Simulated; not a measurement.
# Timings for C2H6BN: PBE, CCSD(T) and more

C2H6BN has 10 atoms, and is taken here as neutral and with spin multiplicity 1. A run at the CCSD(T)/def2-TZVPP level (208 basis functions) finished in 74 s, on 2 threads of an Arm Neoverse V2. Every run below took under five minutes.

Neighbour distances include: C–N 1.38 Å, C–C 1.35 Å, B–C 1.54 Å, N–H 1.00 to 1.01 Å. Single points, run with an electronic-structure code. Settings: def2-TZVPP (208 functions). Each run used 2 threads of an Arm Neoverse V2.

| Method | Energy (hartree) | Correlation energy (hartree) | HOMO–LUMO gap (eV) | Wall time | Notes |
| --- | --- | --- | --- | --- | --- |
| PBE-D4 | −159.22738 | – | – | 2.2 s |  |
| r²SCAN-D4 | −159.34405 | – | – | 4.0 s |  |
| B3LYP-D4 | −159.46729 | – | – | 2.4 s |  |
| PBE0-D4 | −159.24683 | – | 4.50 | 2.6 s |  |
| ωB97M-V | −159.36240 | – | – | 7.5 s |  |
| CCSD(T) | −159.08871 | −0.70330 | – | 74 s | 4 frozen orbitals |

At the same numerical settings on the same kind of machine, r²SCAN-D4 took about 1.8 times as long as PBE-D4, ωB97M-V about 3.4 times and CCSD(T) about 33 times.

The CCSD(T) run was launched with `dft run in.yaml --threads 2 --pin off --events-out ev --progress --plain --max-ram 4352MiB`.

Each time is the wall time of a single run on a host shared with other jobs, which makes it rough. The program was a development build of December 2026, and later builds may differ in speed. Unless noted, its times include a search for a lower state from other starts. Results belong to these settings; their convergence is not shown here.
